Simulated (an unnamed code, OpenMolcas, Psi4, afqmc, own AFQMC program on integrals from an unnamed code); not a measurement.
The cost of calculations on SiCl

SiCl (SMILES [Si]Cl) has 2 atoms, and is taken here as neutral and with spin multiplicity 2. A run at the CCSDT(Q)/cc-pVTZ level (68 basis functions) needed 4.1 s in the unnamed code, on one NVIDIA H100 GPU and 2 threads of an AMD EPYC 7R13 (Zen 3).

Neighbour distances: Si–Cl 2.07 Å. The geometry need not be a minimum. Single points, computed with the unnamed code.

Method         Basis                        Energy (hartree)  Correlation energy (hartree)  Wall time  Hardware                                            Notes
PBE            cc-pVDZ (36 functions)       −749.33024        –                             1.1 s      1 thread, Arm Neoverse V1                           unrestricted
r²SCAN         cc-pVDZ (36 functions)       −749.60558        –                             3.0 s      1 thread, Arm Neoverse V1                           unrestricted
HF             cc-pVDZ (36 functions)       −748.42490        –                             0.36 s     1 thread, Arm Neoverse V1                           unrestricted
B3LYP          cc-pVDZ (36 functions)       −749.69959        –                             1.4 s      1 thread, Arm Neoverse V1                           unrestricted
PBE0           cc-pVDZ (36 functions)       −749.39345        –                             1.0 s      1 thread, Arm Neoverse V1                           unrestricted
ωB97M-V        cc-pVDZ (36 functions)       −749.62807        –                             4.2 s      1 thread, Arm Neoverse V1                           unrestricted
B2PLYP         cc-pVDZ (36 functions)       −749.39647        –                             1.3 s      1 thread, Arm Neoverse V1                           10 frozen orbitals; unrestricted
MP2            cc-pVDZ (36 functions)       −748.61755        −0.19265                      1.1 s      1 thread, Arm Neoverse V2                           10 frozen orbitals; unrestricted; also forces
RPA@PBE        cc-pVDZ (36 functions)       −748.74974        −0.34137                      1.4 s      1 thread, Arm Neoverse V1                           10 frozen orbitals; unrestricted
MRCISD+Q(3,5)  cc-pVDZ (36 functions)       −748.64939        –                             3.1 s      1 thread, Arm Neoverse V1                           frozen core; restricted open-shell
CCSD(T)        cc-pVDZ (36 functions)       −748.65052        −0.22562                      0.84 s     1 thread, Arm Neoverse V1                           10 frozen orbitals; unrestricted
CCSD(T)        def2-QZVPP (140 functions)   −748.79341        −0.33173                      5.5 s      4 threads, Arm Neoverse V2                          10 frozen orbitals; unrestricted
CCSDT          ANO-RCC-VDZP (36 functions)  −750.69960        −0.23753                      4.5 s      1 thread, Arm Neoverse V2                           10 frozen orbitals; unrestricted; scalar-relativistic
CCSDT(Q)       cc-pVDZ (36 functions)       −748.65179        −0.22689                      7.5 s      1 thread, Arm Neoverse V1                           10 frozen orbitals; unrestricted
CCSDT(Q)       cc-pVTZ (68 functions)       −748.75896        −0.30574                      4.1 s      1 × NVIDIA H100 + 2 threads, AMD EPYC 7R13 (Zen 3)  10 frozen orbitals; unrestricted
CCSDTQ         STO-3G (18 functions)        −740.19560        −0.03205                      54 s       1 thread, Arm Neoverse V1                           10 frozen orbitals; unrestricted; also forces
full CI        6-31G (26 functions)         −748.42571        –                             99 s       1 thread, AMD EPYC 9R45 (Zen 5)                     10 frozen orbitals; restricted open-shell

No ratio to PBE/cc-pVDZ is drawn for the higher levels, because of different hardware or settings or searches for a lower state. CCSDT(Q)/cc-pVDZ lies 1.27 millihartree below CCSD(T)/cc-pVDZ.

Another geometry was used too. Neighbour distances: Si–Cl 2.09 Å. Single point, computed with afqmc (an in-house AFQMC program). Settings: def2-TZVP (74 functions); unrestricted; 11 correlated electrons; integrals made beforehand; AFQMC/HF (phaseless, with the HF trial state; statistical error 0.99 millihartree) on one NVIDIA H100 GPU and 2 threads of an AMD EPYC 7R13 (Zen 3). Result: energy −748.74307 hartree.

Neighbour distances: Si–Cl 2.07 Å. Single points, computed with Psi4 1.11. Settings: aug-cc-pVTZ (100 functions); unrestricted. Hardware for each run: 1 thread of an Intel Xeon at 2.7 GHz.

Method      Energy (hartree)  Correlation energy (hartree)  Dipole (D)  Notes
BLYP        −749.69874        –                             0.70        also forces
r²SCAN      −749.63452        –                             0.63        also forces
HF          −748.45408        –                             1.01
M06-2X      −749.66094        –                             0.99        also forces
DSD-PBEP86  −749.10272        –                             –           10 frozen orbitals; density fitting for correlation
MP2         −748.72069        −0.26661                      –           10 frozen orbitals
MP3         −748.74782        −0.29374                      –           10 frozen orbitals
CCSD(T)     −748.76406        −0.30998                      –           10 frozen orbitals

MP2 gives 86 % of the correlation energy of CCSD(T).

The geometry is the same as just above. Single points, computed with OpenMolcas 26.06. Settings: aug-cc-pVTZ (100 functions); unrestricted. Each one ran with 1 thread of an Arm Neoverse V1.

Method  Energy (hartree)  Dipole (D)  Notes
PBE     −749.36043        0.63        also forces
r²SCAN  −749.63460        0.63
HF      −748.45408        1.01        also forces
PBE0    −749.42203        0.78        also forces

On like hardware and at like settings, PBE0 took about as long as PBE. No ratio to PBE is drawn for r²SCAN, since the runs differ in settings.

The CCSDT(Q)/cc-pVTZ run was launched with:
    dft run in.yaml --threads 2 --pin off --events-out ev --progress --plain --max-ram 24576MiB --backend cuda --devices 0, --max-vram 18GiB

Times are wall-clock times, each measured once on a host shared with other jobs, which makes it rough. Other jobs may have used the GPU too. The times of the unnamed code are those of a development build of December 2026. Unless noted, its times include a search for a lower state from other starts. Results belong to these settings; their convergence is not shown here.
